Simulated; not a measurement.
# How long does r²SCAN take for C53?

The system is a supercell of composition C53. A run at the r²SCAN level (53 atoms, 3×3×3 k mesh) finished in 5.4 min, on 1 thread of an Arm Neoverse N1.

Starting cell: 53 atoms, edges of 7.566 Å, angles of 60°, 5.78 Å³ per atom. Relaxation of the atoms, computed with an electronic-structure code. Further output: populations and field gradients. Settings: plane waves to 420 eV with PAW; a 3×3×3 k mesh; spin-polarised. PBE took 9.8 min on 1 thread of an Arm Neoverse N1. Result: no gap, net moment 0.07 μB.

Cell: 53 atoms, edges of 7.566 Å, angles of 60°, 5.78 Å³ per atom. Its atoms' positions may differ from those above. Single point with forces, stress, populations and field gradients, run with an electronic-structure code. Settings: plane waves to 500 eV with PAW; a 3×3×3 k mesh; spin-polarised. r²SCAN took 5.4 min on 1 thread of an Arm Neoverse N1. Result: no gap, pressure −1.8 GPa, largest force 0.076 eV/Å, net moment 0.81 μB.

The r²SCAN run was launched with `dft run input.yaml --threads 1 --pin off --max-ram 3072MiB --backend cpu --events-out ev --progress --plain --runs-dir out`.

Times are wall-clock times, each measured once on a host shared with other jobs, which makes it rough. The program was a development build of December 2026, and later builds may differ in speed. With spin, its times can include a search for a lower state. Some runs may not have reached the lowest state. Results belong to these settings; their convergence is not shown here.
